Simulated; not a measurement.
SbAs3 at 3 levels of theory: results, times and hardware

SbAs3 has 4 atoms, and is taken here with a charge of −1 and with spin multiplicity 2. A run at the PBE0-D4/def2-TZVPD level (218 basis functions) took 50 s, on 4 threads of an Intel Xeon at 2.5 GHz, building on an earlier run. Every run below took under five minutes.

Neighbour distances: Sb–As 2.63 Å, As–As 2.44 Å. Single points, computed with an electronic-structure code. Settings: def2-TZVPD (218 functions); unrestricted; no search from other starts; core potential; started from an earlier run. Each run used 4 threads of an Intel Xeon at 2.5 GHz.

Method     Energy (hartree)  Wall time
PBE-D4     −6947.02829       73 s
r²SCAN-D4  −6948.08671       68 s
PBE0-D4    −6947.21858       50 s

No ratio to PBE-D4 is drawn for r²SCAN-D4 or PBE0-D4, because of a start from an earlier run. The highest filled level lies above zero in at least one run, where the extra charge is then held only by the finite basis.

The PBE0-D4 run was launched with:
    dft run in.yaml --threads 4 --pin off --events-out ev --progress --plain --max-ram 3916MiB

Each time is the wall time of a single run on a host shared with other jobs, which makes it rough. The times of the program are those of a development build of December 2026. The results hold for the settings shown, and need not be converged.
